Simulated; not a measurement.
# SiOCl2: results and run times by method

SiOCl2 has 4 atoms, and is taken here as neutral and with spin multiplicity 1. A geometry optimisation at the PBE0-D4/def2-TZVP level (142 basis functions) needed 81 s, on 2 threads of an Arm Neoverse V2. Every run below took under five minutes.

Neighbour distances at the start: Cl–Cl 2.31 Å, Si–Cl 2.24 Å, Si–O 1.55 Å. Geometry optimisation, run with an electronic-structure code. Settings: def2-TZVP (142 functions). PBE0-D4 took 81 s on 2 threads of an Arm Neoverse V2. Result: energy −1284.65252 hartree, dipole 2.32 D.

Neighbour distances at the start: Cl–Cl 2.04 Å, Si–Cl 2.01 Å, Si–O 1.51 Å. Geometry optimisation, computed with an electronic-structure code. Settings: def2-SVP (68 functions). PBE-D4 took 6.0 s on 2 threads of an Arm Neoverse V2. Result: energy −1284.05393 hartree, dipole 2.31 D.

The PBE0-D4/def2-TZVP run was launched with `dft run in.yaml --threads 2 --pin off --events-out ev --progress --plain --max-ram 4352MiB`.

Each time is the wall time of a single run on a host shared with other jobs, which makes it rough. The times of the program are those of a development build of December 2026. Unless noted, its times include a search for a lower state from other starts. Results belong to these settings; their convergence is not shown here.
